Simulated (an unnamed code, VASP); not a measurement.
The cost of calculations on NaSr4B3N6

The system is a crystal of composition NaSr4B3N6. A run at the HSE06 level (14 atoms, 4×4×4 k mesh) needed 4.7 min in the unnamed code, on 4 threads of an Intel Xeon Platinum 8488C (Sapphire Rapids).

Cell: 14 atoms, space group Im-3m, edges of 6.526 Å, angles of 109.5°, 15.28 Å³ per atom. Single points with forces, stress, DOS, Bader charges, populations and fields on a grid, run with the unnamed code. Settings: no spin polarisation. Hardware for each run: 4 threads of an Intel Xeon Platinum 8488C (Sapphire Rapids).

Method  Basis                         k mesh  Gap (eV)  Pressure (GPa)  Largest force (eV/Å)  Wall time  Notes
r²SCAN  PAW (an earlier set), 500 eV  6×6×6   2.48      0.0             0.001                 68 s       also bands on a path
HSE06   PAW (an earlier set), 420 eV  4×4×4   3.11      −0.3            0.222                 4.7 min    also bands on a path
PBE0    PAW (an earlier set), 420 eV  4×4×4   3.80      −0.3            0.233                 1.8 min

No ratio to r²SCAN is drawn for HSE06 or PBE0, since the runs differ in settings.

Another cell: 14 atoms, space group Im-3m, edges of 6.554 Å, angles of 109.5°, 15.48 Å³ per atom. Single points with forces and stress, computed with VASP 6.6.1. Settings: a 5×5×5 k mesh; no spin polarisation.

Method  Basis                             Gap (eV)  Pressure (GPa)  Largest force (eV/Å)  Hardware                                                 Notes
PBE     PAW (B, N, Na_pv, Sr_sv), 520 eV  2.08      0.7             0.006                 1 MPI rank, Intel Xeon Platinum 8488C (Sapphire Rapids)  also fields on a grid
r²SCAN  PAW (B, N, Na_pv, Sr_sv), 580 eV  2.52      −1.2            0.339                 1 MPI rank, AMD EPYC 7R13 (Zen 3)                        also field gradients

Starting cell: 14 atoms, space group Im-3m, edges of 6.531 Å, angles of 109.5°, 15.31 Å³ per atom. Relaxation of cell and atoms, computed with the unnamed code. Further output: DOS, Bader charges, populations and fields on a grid. Settings: plane waves to 500 eV with PAW; a 6×6×6 k mesh; no spin polarisation; started from an earlier run. r²SCAN took 1.7 min on 2 threads of an Arm Neoverse V2. Result: relaxed volume 15.28 Å³/atom, gap 2.48 eV.

The HSE06 run was launched with:
    dft run input.yaml --threads 4 --pin off --max-ram 10240MiB --backend cpu --events-out ev --progress --plain --runs-dir out

Each time is the wall time of a single run on a host shared with other jobs, which makes it rough. The times of the unnamed code are those of a development build of December 2026. Gaps are read on the k mesh, which can miss the band edges. Results belong to these settings; their convergence is not shown here.
